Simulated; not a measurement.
# CH5NSi: results and run times by method

CH5NSi (SMILES C[Si]N) has 8 atoms, and is taken here as neutral and with spin multiplicity 3, which need not be its ground state. A run at the PBE0/def2-TZVPD level (162 basis functions) took 6.6 s, on 1 thread of an Arm Neoverse V1. Every run below took under ten seconds.

Neighbour distances: Si–N 1.74 Å, Si–C 1.94 Å, N–H 1.03 Å, C–H 1.11 Å. Single point, computed with an electronic-structure code. Settings: def2-TZVPD (162 functions); unrestricted. PBE0 took 6.6 s on 1 thread of an Arm Neoverse V1. Result: energy −385.07930 hartree.

Another geometry was used too. Neighbour distances: Si–N 1.72 Å, Si–C 1.92 Å, N–H 1.01 Å, C–H 1.09 Å. Single point, computed with an electronic-structure code. Settings: def2-SVP (71 functions); unrestricted; no search from other starts. r²SCAN-D4 took 3.0 s on 1 thread of an Arm Neoverse V1. Result: energy −385.02158 hartree.

The PBE0/def2-TZVPD run was launched with `dft run input.yaml --threads 1 --pin off --max-ram 2610MiB --events-out events.jsonl --progress --plain --runs-dir runs`.

Each time is the wall time of a single run on a shared host, where other jobs can slow it. The times of the program are those of a development build of December 2026. Unless noted, its times include a search for a lower state from other starts. Results belong to these settings; their convergence is not shown here.
